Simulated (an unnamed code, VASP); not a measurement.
Si31C33: PBEsol and HSE06

The system is a supercell of composition Si31C33. A run at the HSE06 level (64 atoms, 1×1×1 shifted k mesh) finished in 94 s in the unnamed code, on 7 threads of an Arm Neoverse V2.

Cell: 64 atoms, edges of 8.714 Å, angles of 90°, 10.34 Å³ per atom. Single point with forces, populations and analysis of states, run with the unnamed code. Settings: plane waves to 420 eV with PAW; a 1×1×1 shifted k mesh; no spin polarisation; symmetry off. HSE06 took 94 s on 7 threads of an Arm Neoverse V2. Result: largest force 0.170 eV/Å.

At one k point in this cell, the results of HSE06 may be off.

The cell is the same as above. Single point with forces, stress and fields on a grid, computed with VASP 6.6.1. Settings: plane waves to 520 eV with PAW (C, Si); a 1×1×1 shifted k mesh; no spin polarisation; symmetry off. PBEsol result: gap 2.27 eV, pressure −3.0 GPa, largest force 0.132 eV/Å.

The HSE06 run was launched with:
    dft run in.yaml --threads 7 --pin off --max-ram 13300MiB --runs-dir r --events-out ev --progress --plain

Each time is the wall time of a single run on a host shared with other jobs, which makes it rough. The times of the unnamed code are those of a development build of December 2026. Gaps lie between the cell's highest filled and lowest empty level on the k mesh. The 1×1×1 mesh is coarse, and a denser one would cost more. The results hold for the settings shown, and need not be converged.
